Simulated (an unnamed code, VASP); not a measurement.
# How long does HSE06 take for Si16C15P?

The system is a supercell of composition Si16C15P with a charge of −1 per cell. A run at the HSE06 level (32 atoms, 1×1×1 shifted k mesh) took 2.1 min in VASP, with 1 MPI rank on an Intel Xeon 6975P-C (Granite Rapids).

Cell: 32 atoms, edges of 6.188, 6.188 and 10.129 Å, angles of 90°, 90° and 120°, 10.50 Å³ per atom. Single points with forces and stress, computed with VASP 6.6.1. Settings: a 1×1×1 shifted k mesh; no spin polarisation.

| Method | Basis | Largest force (eV/Å) | Wall time | Hardware | Notes |
| --- | --- | --- | --- | --- | --- |
| PBE | PAW (C, P, Si), 520 eV | 0.385 | 5.1 min | 1 MPI rank, Intel Xeon Platinum 8481C (Sapphire Rapids) | also fields on a grid |
| r²SCAN | PAW (C, P, Si), 580 eV | 0.142 | 2.2 min | 1 MPI rank, Intel Xeon 6975P-C (Granite Rapids) | symmetry off |
| HSE06 | PAW (C, P, Si), 520 eV | 0.118 | 2.1 min | 1 MPI rank, Intel Xeon 6975P-C (Granite Rapids) | PRECFOCK = Fast; symmetry off |

No ratio to PBE is drawn for r²SCAN or HSE06, since the runs differ in hardware and settings. The times of r²SCAN and HSE06 include a first step with PBE, which took 39 s and 37 s.

The cell is the same as above. Single points with forces, run with the unnamed code. Settings: a 1×1×1 shifted k mesh; no spin polarisation. Each one ran with one NVIDIA H100 GPU and 2 threads of an AMD EPYC 7R13 (Zen 3).

| Method | Basis | Gap (eV) | Largest force (eV/Å) |
| --- | --- | --- | --- |
| PBE | PAW, 550 eV | 1.44 | 0.019 |
| r²SCAN | PAW, 500 eV | 1.73 | 0.149 |

Each step of the HSE06 run was launched with `mpirun -np 1 vasp_std > vasp.out`.

Each time is the wall time of a single run on a host shared with other jobs, which makes it rough. The unnamed code was a development build of December 2026. Gaps lie between the cell's highest filled and lowest empty level on the k mesh. The 1×1×1 mesh is coarse, and a denser one would cost more. The results hold for the settings shown, and need not be converged.
